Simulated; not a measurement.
# What HF and r²SCAN cost for C4H4ClNS

C4H4ClNS (SMILES Nc1ccc(Cl)s1) has 11 atoms, and is taken here as neutral and with spin multiplicity 1. A run at the r²SCAN-D4/def2-SVP level (126 basis functions) needed 2.4 s, on 2 threads of an Intel Xeon at 2.7 GHz. Every run below took under ten seconds.

Neighbour distances include: C–Cl 1.71 Å, C–S 1.74 Å, C–N 1.38 Å, C–C 1.35 to 1.41 Å. Single points, computed with an electronic-structure code. Each one ran with 2 threads of an Intel Xeon at 2.7 GHz.
- r²SCAN-D4 (def2-SVP, 126 functions; no search from other starts): 2.4 s; energy −1067.36144 hartree
- HF (STO-3G, 47 functions): 0.39 s; energy −1053.40452 hartree

No cost ratio is given, since the runs differ in settings.

The r²SCAN-D4/def2-SVP run was launched with `dft run input.yaml --threads 2 --pin off --max-ram 4350MiB --events-out events.jsonl --progress --plain --runs-dir runs`.

Times are wall-clock times, each measured once on a shared host, where other jobs can slow it. The program was a development build of December 2026, and later builds may differ in speed. Unless noted, its times include a search for a lower state from other starts. The results hold for the settings shown, and need not be converged.
